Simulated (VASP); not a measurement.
# PuP at 2 levels of theory: results, times and hardware

The system is a periodic cell of composition PuP. A run at the HSE06 level (4 atoms, 4×4×4 k mesh) took 1.8 h in VASP, with 4 MPI ranks on an Intel Xeon Platinum 8488C (Sapphire Rapids).

Cell: 4 atoms, edges of 4.923, 4.924 and 5.821 Å, angles of 90°, 90° and 120°, 30.55 Å³ per atom. Single points with forces, stress and populations, computed with VASP 6.6.1. Settings: a 4×4×4 k mesh; spin-polarised.
- PBE+U (plane waves to 500 eV with PAW (P, Pu); U = 4 eV on Pu): 2.2 min with 1 MPI rank on an Intel Xeon Platinum 8488C (Sapphire Rapids); gap 0.08 eV, pressure 0.5 GPa, largest force 0.013 eV/Å, net moment 10.00 μB
- HSE06 (plane waves to 450 eV with PAW (P, Pu); also fields on a grid): 1.8 h with 4 MPI ranks on an Intel Xeon Platinum 8488C (Sapphire Rapids); gap 0.27 eV, pressure −1.5 GPa, largest force 0.028 eV/Å, net moment 10.00 μB

No cost ratio is given, since the runs differ in hardware and settings. The time of HSE06 includes a first step with PBE, which took 75 s.

Each step of the HSE06 run was launched with `mpirun -np 4 vasp_std > vasp.out`.

Times are wall-clock times, each measured once on a host shared with other jobs, which makes it rough. Gaps are read on the k mesh, which can miss the band edges. Some runs may not have reached the lowest state. Results belong to these settings; their convergence is not shown here.
